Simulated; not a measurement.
# C3H8BOP: results and run times by method

C3H8BOP (SMILES OB(P)C1CC1) has 14 atoms, and is taken here as neutral and with spin multiplicity 3, which need not be its ground state. A run at the PBE0/def2-SVPD level (191 basis functions) needed 23 s, on 2 threads of an Intel Xeon at 2.7 GHz. Every run below took under a minute.

Neighbour distances include: B–P 1.96 Å, B–O 1.37 Å, C–C 1.49 to 1.53 Å, B–C 1.56 Å. Single point, computed with an electronic-structure code. Settings: def2-SVPD (191 functions); unrestricted. PBE0 took 23 s on 2 threads of an Intel Xeon at 2.7 GHz. Result: energy −559.77175 hartree.

Another geometry was used too. Neighbour distances include: B–P 1.94 Å, B–O 1.34 Å, C–C 1.48 to 1.51 Å, B–C 1.56 Å. Single point, run with an electronic-structure code. Settings: def2-SVP (128 functions); unrestricted; no search from other starts. r²SCAN-D4 took 6.3 s on 2 threads of an Intel Xeon at 2.7 GHz. Result: energy −559.97938 hartree.

The PBE0/def2-SVPD run was launched with `dft run input.yaml --threads 2 --pin off --max-ram 4350MiB --events-out events.jsonl --progress --plain --runs-dir runs`.

Each time is the wall time of a single run on a host shared with other jobs, which makes it rough. The program was a development build of December 2026, and later builds may differ in speed. Unless noted, its times include a search for a lower state from other starts. Results belong to these settings; their convergence is not shown here.
